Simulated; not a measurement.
# The cost of calculations on C2H10O3Si2

C2H10O3Si2 has 17 atoms, and is taken here as neutral and with spin multiplicity 1. A run at the CCSD(T)/def2-SVP level (156 basis functions) needed 43 s, on 4 threads of an Arm Neoverse V2. Every run below took under five minutes.

Neighbour distances at the start: Si–O 1.68 Å, C–O 1.42 Å, Si–H 1.46 Å, C–H 1.11 Å. Geometry optimisations, run with an electronic-structure code.
- PBE-D4 (6-31G, 91 functions): 3.6 min on 1 thread of an Arm Neoverse V2; energy −886.14787 hartree, dipole 2.38 D
- PBE0-D4 (STO-3G, 53 functions): 2.0 min on 1 thread of an Arm Neoverse V1; energy −875.64052 hartree, dipole 1.18 D

No ratio is drawn from the two times, since the runs differ in hardware and settings.

Another geometry was used too. Neighbour distances: Si–O 1.65 to 1.67 Å, C–O 1.41 Å, Si–H 1.48 to 1.49 Å, C–H 1.10 to 1.11 Å. Single points, computed with an electronic-structure code. Each run used 4 threads of an Arm Neoverse V2.
- MP2 (def2-TZVPP, 379 functions; 15 frozen orbitals): 11 s; energy −885.64880 hartree, correlation energy −1.29672 hartree
- CCSD(T) (def2-SVP, 156 functions; 15 frozen orbitals): 43 s; energy −884.88111 hartree, correlation energy −1.12244 hartree

No ratio is drawn from the two times, since the runs differ in settings.

Another geometry was used too. Neighbour distances: Si–O 1.61 to 1.62 Å, C–O 1.40 Å, Si–H 1.46 Å, C–H 1.09 Å. Single point, computed with an electronic-structure code. Settings: def2-SVP (156 functions); no search from other starts. r²SCAN-D4 took 2.0 s on 4 threads of an Arm Neoverse V2. Result: energy −886.39137 hartree.

The CCSD(T)/def2-SVP run was launched with `dft run input.yaml --threads 4 --pin off --max-ram 7830MiB --events-out events.jsonl --progress --plain --runs-dir runs`.

Times are wall-clock times, each measured once on a host shared with other jobs, which makes it rough. The times of the program are those of a development build of December 2026. Unless noted, its times include a search for a lower state from other starts. The results hold for the settings shown, and need not be converged.
